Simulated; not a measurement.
# The cost of calculations on C6H11Si

C6H11Si has 18 atoms, and is taken here with a charge of +1 and with spin multiplicity 1. A run at the CCSD(T)/def2-SVP level (157 basis functions) took 26 s, on 4 threads of an AMD EPYC 7R43 (Zen 3).

Neighbour distances: Si–C 1.85 to 2.09 Å, C–C 1.26 to 1.46 Å, C–H 1.10 Å. Single points, run with an electronic-structure code. Hardware for each run: 4 threads of an AMD EPYC 7R43 (Zen 3).

| Method | Basis | Energy (hartree) | Correlation energy (hartree) | Wall time | Notes |
| --- | --- | --- | --- | --- | --- |
| MP2 | def2-TZVPP (382 functions) | −523.47949 | −1.10700 | 9.3 s | 11 frozen orbitals |
| CCSD(T) | def2-SVP (157 functions) | −523.02651 | −1.02018 | 26 s | 11 frozen orbitals |

No ratio is drawn from the two times, since the runs differ in settings.

The CCSD(T)/def2-SVP run was launched with `dft run input.yaml --threads 4 --pin off --max-ram 7830MiB --events-out events.jsonl --progress --plain --runs-dir runs`.

Each time is the wall time of a single run on a host shared with other jobs, which makes it rough. The times of the program are those of a development build of December 2026. Unless noted, its times include a search for a lower state from other starts. Results belong to these settings; their convergence is not shown here.
